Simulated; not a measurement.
# What PBE and BHLYP cost for ZnH2SCl2

ZnH2SCl2 has 6 atoms, and is taken here as neutral and with spin multiplicity 1. A geometry optimisation at the BHLYP/def2-SVP level (95 basis functions) took 33 s, on 2 threads of an Arm Neoverse V1. Every run below took under a minute.

Neighbour distances at the start: Zn–Cl 2.11 Å, Zn–S 2.25 Å, Cl–H 1.33 Å, S–H 1.35 Å. No bond of normal length joins ZnHSCl and HCl, which come within 2.60 Å. Geometry optimisation, run with an electronic-structure code. Settings: def2-SVP (95 functions). BHLYP took 33 s on 2 threads of an Arm Neoverse V1. Result: energy −3098.57570 hartree, dipole 2.37 D.

Neighbour distances at the start: Zn–Cl 2.12 Å, Zn–S 2.25 Å, Cl–H 1.35 Å, S–H 1.37 Å. No bond of normal length joins ZnHSCl and HCl, which come within 2.60 Å. Geometry optimisation, computed with an electronic-structure code. Settings: def2-SVP (95 functions). PBE took 33 s on 2 threads of an Arm Neoverse N1. Result: energy −3097.78386 hartree, dipole 2.18 D.

The BHLYP run was launched with `dft run input.yaml --threads 2 --pin off --max-ram 3072MiB --backend cpu --events-out ev --progress --plain --runs-dir out`.

Times are wall-clock times, each measured once on a shared host, where other jobs can slow it. The program was a development build of December 2026, and later builds may differ in speed. Unless noted, its times include a search for a lower state from other starts. The results hold for the settings shown, and need not be converged.
